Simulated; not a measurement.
# C2H6BCu: results and run times by method

C2H6BCu has 10 atoms, and is taken here as neutral and with spin multiplicity 1. A run at the r²SCAN-D4/def2-SVP level (103 basis functions) needed 1.4 s, on 2 threads of an Intel Xeon Platinum 8375C (Ice Lake).

Neighbour distances include: Cu–C 2.05 Å, Cu–B 2.12 Å, C–C 1.52 Å, B–C 1.43 Å. Single points, computed with an electronic-structure code. Each one ran with 2 threads of an Intel Xeon Platinum 8375C (Ice Lake).
- r²SCAN-D4 (def2-SVP, 103 functions; no search from other starts): 1.4 s; energy −1744.72884 hartree
- HF (STO-3G, 39 functions): 1.0 s; energy −1722.87780 hartree

No cost ratio is given, since the runs differ in settings.

The r²SCAN-D4/def2-SVP run was launched with `dft run input.yaml --threads 2 --pin off --max-ram 4350MiB --events-out events.jsonl --progress --plain --runs-dir runs`.

Each time is the wall time of a single run on a host shared with other jobs, which makes it rough. The times of the program are those of a development build of December 2026. Unless noted, its times include a search for a lower state from other starts. The results hold for the settings shown, and need not be converged.
